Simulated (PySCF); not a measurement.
# The cost of calculations on YHO2

YHO2 has 4 atoms, and is taken here as neutral and with spin multiplicity 1. A run at the CAM-B3LYP level (64 basis functions) needed 1.9 s in PySCF, on 2 threads of an Arm Neoverse V1, building on an earlier run. Every run below took under ten seconds.

Neighbour distances: Y–O 1.82 to 2.05 Å, O–H 0.96 Å. Single points with forces, run with PySCF 2.14.0. Settings: Y def2-SVP with ECP28, O def2-SVP, H def2-SVP (64 functions); density fitting; started from an earlier run. Hardware for each run: 2 threads of an Arm Neoverse V1.
- BP86: 1.7 s; energy −189.38324 hartree, HOMO–LUMO gap 2.43 eV, dipole 5.62 D
- CAM-B3LYP: 1.9 s; energy −189.23065 hartree, HOMO–LUMO gap 6.11 eV, dipole 6.36 D

No ratio is drawn from the two times, because of a start from an earlier run.

The CAM-B3LYP run was launched with `OMP_NUM_THREADS=2 python run.py`.

Each time is the wall time of a single run on a host shared with other jobs, which makes it rough. Results belong to these settings; their convergence is not shown here.
